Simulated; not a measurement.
# CdBr2: results and run times by method

CdBr2 has 3 atoms, and is taken here with a charge of +1 and with spin multiplicity 4, which need not be its ground state. A run at the CCSD(T)/def2-SVP level (95 basis functions) finished in 26 s, on 4 threads of an Arm Neoverse V1, building on an earlier run. Every run below took under a minute.

Neighbour distances: Cd–Br 3.01 Å. Single points, computed with an electronic-structure code. Settings: unrestricted; no search from other starts; core potential; started from an earlier run. Hardware for each run: 4 threads of an Arm Neoverse V1.

| Method | Basis | Energy (hartree) | Correlation energy (hartree) | Wall time | Notes |
| --- | --- | --- | --- | --- | --- |
| BLYP-D4 | def2-TZVP (136 functions) | −5315.74531 | – | 6.5 s |  |
| PBE-D4 | def2-TZVP (136 functions) | −5314.94830 | – | 9.5 s |  |
| r²SCAN-D4 | def2-TZVP (136 functions) | −5315.73931 | – | 57 s |  |
| B3LYP-D4 | def2-TZVP (136 functions) | −5315.83749 | – | 19 s |  |
| PBE0-D4 | def2-TZVP (136 functions) | −5315.11738 | – | 18 s |  |
| r²SCANh-D4 | def2-TZVP (136 functions) | −5315.72502 | – | 31 s |  |
| MP2 | def2-TZVP (136 functions) | −5312.38386 | −0.96093 | 8.0 s | 18 frozen orbitals |
| RPA@PBE | def2-TZVP (136 functions) | −5312.75150 | −1.38853 | 37 s | 18 frozen orbitals |
| CCSD(T) | def2-SVP (95 functions) | −5311.52367 | −0.76816 | 26 s | 18 frozen orbitals |

No ratio to PBE-D4/def2-TZVP is drawn for the higher levels, because of different settings or a start from an earlier run.

The CCSD(T)/def2-SVP run was launched with `dft run in.yaml --threads 4 --pin off --events-out ev --progress --plain --max-ram 3916MiB`.

Each time is the wall time of a single run on a shared host, where other jobs can slow it. The program was a development build of December 2026, and later builds may differ in speed. Results belong to these settings; their convergence is not shown here.
